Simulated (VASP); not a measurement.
# LiF at 2 levels of theory: results, times and hardware

The system is a periodic cell of composition LiF. A run at the r²SCAN level (2 atoms, 4×4×4 k mesh) finished in 14 s in VASP, with 1 MPI rank on an Intel Xeon 6975P-C (Granite Rapids).

Cell: 2 atoms, edges of 2.847 Å, angles of 60°, 8.16 Å³ per atom. Single points with forces, stress and fields on a grid, run with VASP 6.6.1. Settings: a 4×4×4 k mesh; no spin polarisation.
- PBE (plane waves to 750 eV with PAW (F, Li_sv)): 4.8 s with 1 MPI rank on an Intel Xeon Platinum 8559C (Emerald Rapids); gap 9.09 eV, pressure 1.6 GPa, largest force 0.033 eV/Å
- r²SCAN (plane waves to 830 eV with PAW (F, Li_sv)): 14 s with 1 MPI rank on an Intel Xeon 6975P-C (Granite Rapids); gap 10.27 eV, pressure −2.3 GPa, largest force 0.030 eV/Å

No cost ratio is given, since the runs differ in hardware and settings. The time of r²SCAN includes a first step with PBE, which took 3.0 s.

Each step of the r²SCAN run was launched with `mpirun -np 1 vasp_std > vasp.out`.

Each time is the wall time of a single run on a host shared with other jobs, which makes it rough. Gaps are read on the k mesh, which can miss the band edges. Results belong to these settings; their convergence is not shown here.
